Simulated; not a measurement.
How long does HSE06 take for Zr2Ge22O48?

The system is a supercell of composition Zr2Ge22O48. A run at the HSE06 level (72 atoms, 1×1×1 shifted k mesh) needed 25 s, on one NVIDIA GB300 GPU and 8 threads of an Arm Neoverse V2.

Cell: 72 atoms, edges of 8.856, 8.856 and 8.653 Å, angles of 90°, 9.43 Å³ per atom. Single point with forces, populations and analysis of states, run with an electronic-structure code. Settings: plane waves to 420 eV with PAW; a 1×1×1 shifted k mesh; no spin polarisation; symmetry off. HSE06 took 25 s on one NVIDIA GB300 GPU and 8 threads of an Arm Neoverse V2. Result: gap 5.18 eV, largest force 0.253 eV/Å.

Starting cell: 72 atoms, edges of 8.856, 8.856 and 8.653 Å, angles of 90°, 9.43 Å³ per atom. Its atoms' positions may differ from those above. Relaxation of the atoms, computed with an electronic-structure code. Further output: populations. Settings: plane waves to 420 eV with PAW; a 1×1×1 shifted k mesh; no spin polarisation; symmetry off. PBEsol took 8.2 s on one NVIDIA GB300 GPU and 8 threads of an Arm Neoverse V2. Result: gap 3.01 eV.

The HSE06 run was launched with:
    dft run in.yaml --threads 8 --pin off --max-ram 118750MiB --runs-dir r --events-out ev --progress --plain --backend cuda --devices 0,

Times are wall-clock times, each measured once on a shared host, where other jobs can slow it. Other jobs may have used the GPU too. The program was a development build of December 2026, and later builds may differ in speed. Gaps lie between the cell's highest filled and lowest empty level on the k mesh. The 1×1×1 mesh is coarse, and a denser one would cost more. Results belong to these settings; their convergence is not shown here.
